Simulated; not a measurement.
CH6SeSi2 at 8 levels of theory: results, times and hardware

CH6SeSi2 has 10 atoms, and is taken here with a charge of +1 and with spin multiplicity 2. A run at the CCSD(T)/def2-TZVPP level (247 basis functions) needed 11 s, on one NVIDIA H100 GPU and 2 threads of an AMD EPYC 7R13 (Zen 3). Every run below took under a minute.

Neighbour distances: C–Se 1.77 Å, Si–C 1.88 Å, Si–H 1.48 to 1.49 Å. Single points, computed with an electronic-structure code. Settings: unrestricted.

Method     Basis                       Energy (hartree)  Correlation energy (hartree)  Wall time  Hardware                                            Notes
PBE-D4     def2-TZVPP (247 functions)  −3021.23191       –                             6.0 s      2 threads, AMD EPYC 7R13 (Zen 3)
r²SCAN-D4  def2-TZVPP (247 functions)  −3021.85505       –                             15 s       2 threads, AMD EPYC 7R13 (Zen 3)
B3LYP-D4   def2-TZVPP (247 functions)  −3022.04058       –                             12 s       2 threads, AMD EPYC 7R13 (Zen 3)
PBE0-D4    def2-TZVPP (247 functions)  −3021.36577       –                             14 s       2 threads, AMD EPYC 7R13 (Zen 3)
ωB97M-V    def2-TZVPP (247 functions)  −3021.72971       –                             36 s       2 threads, AMD EPYC 7R13 (Zen 3)
B2PLYP     def2-TZVPP (247 functions)  −3021.28243       –                             30 s       2 threads, AMD EPYC 7R13 (Zen 3)                    20 frozen orbitals
MP2        def2-QZVPP (466 functions)  −3019.82179       −0.95089                      10 s       1 × NVIDIA H100 + 2 threads, AMD EPYC 7R13 (Zen 3)  20 frozen orbitals
CCSD(T)    def2-TZVPP (247 functions)  −3019.52434       −0.72103                      11 s       1 × NVIDIA H100 + 2 threads, AMD EPYC 7R13 (Zen 3)  20 frozen orbitals

No ratio to PBE-D4/def2-TZVPP is drawn for the higher levels, because of different hardware or settings or searches for a lower state. ⟨S²⟩ of the unrestricted determinant reaches 1.14, against 0.75 for a pure spin state.

The CCSD(T)/def2-TZVPP run was launched with:
    dft run in.yaml --threads 2 --pin off --events-out ev --progress --plain --max-ram 31744MiB --backend cuda --devices 0, --max-vram 18GiB

Each time is the wall time of a single run on a host shared with other jobs, which makes it rough. Other jobs may have used the GPU too. The program was a development build of December 2026, and later builds may differ in speed. Unless noted, its times include a search for a lower state from other starts. The results hold for the settings shown, and need not be converged.
